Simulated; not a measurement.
# What PBE and r²SCAN cost for HfCl2

The system is a crystal of composition HfCl2. A run at the r²SCAN level (3 atoms, 18×18×18 k mesh) needed 4.9 min, on 1 thread of an Arm Neoverse V1. Every run below took under ten minutes.

Cell: 3 atoms, space group R-3m, edges of 6.969 Å, angles of 26.9°, 20.36 Å³ per atom. Single points with forces and stress, computed with an electronic-structure code. Settings: no spin polarisation. Each run used 1 thread of an Arm Neoverse V1.

| Method | Basis | k mesh | Gap (eV) | Pressure (GPa) | Largest force (eV/Å) | Wall time | Notes |
| --- | --- | --- | --- | --- | --- | --- | --- |
| PBE-D3(BJ) | PAW, 420 eV | 6×6×6 | none | 0.1 | 0.035 | 2.5 s |  |
| r²SCAN | PAW, 500 eV | 18×18×18 | none | 1.1 | 0.063 | 4.9 min | also bands on a path, DOS, Bader charges, populations and fields on a grid |

No cost ratio is given, since the runs differ in settings.

The r²SCAN run was launched with `dft run input.yaml --threads 1 --pin off --max-ram 3072MiB --backend cpu --events-out ev --progress --plain --runs-dir out`.

Each time is the wall time of a single run on a host shared with other jobs, which makes it rough. The program was a development build of December 2026, and later builds may differ in speed. The results hold for the settings shown, and need not be converged.
